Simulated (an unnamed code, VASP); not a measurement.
# What PBE and r²SCAN cost for Cs2Li3B5O10

The system is a periodic cell of composition Cs2Li3B5O10. A run at the r²SCAN level (40 atoms, 4×4×2 k mesh) took 11 min in VASP, on one NVIDIA H100 GPU and 4 MPI ranks on an AMD EPYC 7R13 (Zen 3).

Cell: 40 atoms, space group C222_1, edges of 6.858, 6.858 and 12.782 Å, angles of 90°, 90° and 116.4°, 13.46 Å³ per atom. Single point with forces, stress and field gradients, computed with VASP 6.6.1. Settings: plane waves to 720 eV with PAW (B, Cs_sv, Li_sv, O); a 4×4×2 k mesh; no spin polarisation. r²SCAN took 11 min on one NVIDIA H100 GPU and 4 MPI ranks on an AMD EPYC 7R13 (Zen 3). Result: gap 5.16 eV, pressure −0.9 GPa, largest force 0.345 eV/Å.

The time of r²SCAN includes a first step with PBE, which took 3.9 min. A busy host probably lengthened the run of r²SCAN.

Starting cell: 40 atoms, space group C222_1, edges of 6.858, 6.858 and 12.782 Å, angles of 90°, 90° and 116.4°, 13.46 Å³ per atom. Relaxation of the atoms, run with the unnamed code. Further output: populations and field gradients. Settings: plane waves to 420 eV with PAW; a 4×4×2 k mesh; no spin polarisation. PBE result: gap 4.67 eV.

Each step of the r²SCAN run was launched with `mpirun -np 4 vasp_std > vasp.out`.

Each time is the wall time of a single run on a host shared with other jobs, which makes it rough. Other jobs may have used the GPU too. Gaps are read on the k mesh, which can miss the band edges. Results belong to these settings; their convergence is not shown here.
